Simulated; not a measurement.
# What r²SCAN and CCSD(T) cost for C3H8OSi2

C3H8OSi2 (SMILES C[SiH]1C=C[SiH2]O1) has 14 atoms, and is taken here as neutral and with spin multiplicity 1. A run at the CCSD(T)/def2-SVP level (132 basis functions) finished in 15 s, on 4 threads of an Arm Neoverse V1. Every run below took under a minute.

Neighbour distances include: Si–O 1.68 to 1.69 Å, Si–C 1.87 to 1.89 Å, C–C 1.35 Å, Si–H 1.49 Å. Single points, run with an electronic-structure code. Each run used 4 threads of an Arm Neoverse V1.
- MP2 (def2-TZVPP, 320 functions; 14 frozen orbitals): 7.8 s; energy −772.15074 hartree, correlation energy −0.96198 hartree
- CCSD(T) (def2-SVP, 132 functions; 14 frozen orbitals): 15 s; energy −771.61113 hartree, correlation energy −0.86264 hartree

No ratio is drawn from the two times, since the runs differ in settings.

Another geometry was used too. Neighbour distances include: Si–O 1.64 to 1.65 Å, Si–C 1.89 Å, C–C 1.33 Å, Si–H 1.46 Å. Single point, computed with an electronic-structure code. Settings: def2-SVP (132 functions); no search from other starts. r²SCAN-D4 took 1.9 s on 4 threads of an Arm Neoverse V1. Result: energy −772.92266 hartree.

The CCSD(T)/def2-SVP run was launched with `dft run input.yaml --threads 4 --pin off --max-ram 7830MiB --events-out events.jsonl --progress --plain --runs-dir runs`.

Times are wall-clock times, each measured once on a shared host, where other jobs can slow it. The program was a development build of December 2026, and later builds may differ in speed. Unless noted, its times include a search for a lower state from other starts. The results hold for the settings shown, and need not be converged.
